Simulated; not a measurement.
# The cost of calculations on AlH2SOCl

AlH2SOCl (SMILES [OH][Al]([SH])[Cl]) has 6 atoms, and is taken here as neutral and with spin multiplicity 1. A geometry optimisation at the B3LYP-D4/def2-SVP level (78 basis functions) took 39 s, on 1 thread of an Arm Neoverse V2. Every run below took under a minute.

Neighbour distances at the start include: Al–Cl 2.16 Å, Al–S 2.25 Å, Al–O 1.81 Å, S–H 1.39 Å. Geometry optimisations, computed with an electronic-structure code.

| Method | Basis | Energy (hartree) | Dipole (D) | Wall time | Hardware |
| --- | --- | --- | --- | --- | --- |
| LDA | def2-SVP (78 functions) | −1172.55205 | 2.01 | 29 s | 1 thread, Arm Neoverse V1 |
| B3LYP-D4 | def2-SVP (78 functions) | −1177.07477 | 1.95 | 39 s | 1 thread, Arm Neoverse V2 |
| BHLYP | def2-SVPD (117 functions) | −1177.00880 | 0.93 | 46 s | 2 threads, Arm Neoverse V1 |

No ratio to LDA/def2-SVP is drawn for B3LYP-D4/def2-SVP or BHLYP/def2-SVPD, since the runs differ in hardware and settings.

The B3LYP-D4/def2-SVP run was launched with `dft run input.yaml --threads 1 --pin off --max-ram 2048MiB --backend cpu --events-out ev --progress --plain --runs-dir out`.

Each time is the wall time of a single run on a shared host, where other jobs can slow it. The program was a development build of December 2026, and later builds may differ in speed. Unless noted, its times include a search for a lower state from other starts. Results belong to these settings; their convergence is not shown here.
